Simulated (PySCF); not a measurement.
# How long does PBE0 take for CCl2F2Mg?

CCl2F2Mg has 6 atoms, and is taken here with a charge of +2 and with spin multiplicity 1. An NMR calculation at the PBE0/pcSseg-1 level (115 basis functions) took 6.4 s in PySCF, on 1 thread of an Arm Neoverse V1. Every run below took under ten seconds.

Neighbour distances: Mg–Cl 2.15 Å, C–Cl 1.62 Å, C–F 1.24 Å. No bond of normal length joins CClF2 and MgCl, which come within 91.32 Å. NMR calculation, run with PySCF 2.14.0 (with in-house routines). Settings: pcSseg-1 (115 functions); density fitting. PBE0 took 6.4 s on 1 thread of an Arm Neoverse V1. Result: mean C shielding −11.0 ppm, HOMO–LUMO gap 3.50 eV.

The geometry is the same as above. Single point, run with PySCF 2.14.0 (with in-house routines). Settings: def2-TZVP (199 functions); density fitting. ωB97X-D3(BJ) took 8.6 s on 1 thread of an Arm Neoverse V1. Result: energy −1357.82285 hartree, HOMO–LUMO gap 8.39 eV.

Times are wall-clock times, each measured once on a host shared with other jobs, which makes it rough. Results belong to these settings; their convergence is not shown here.
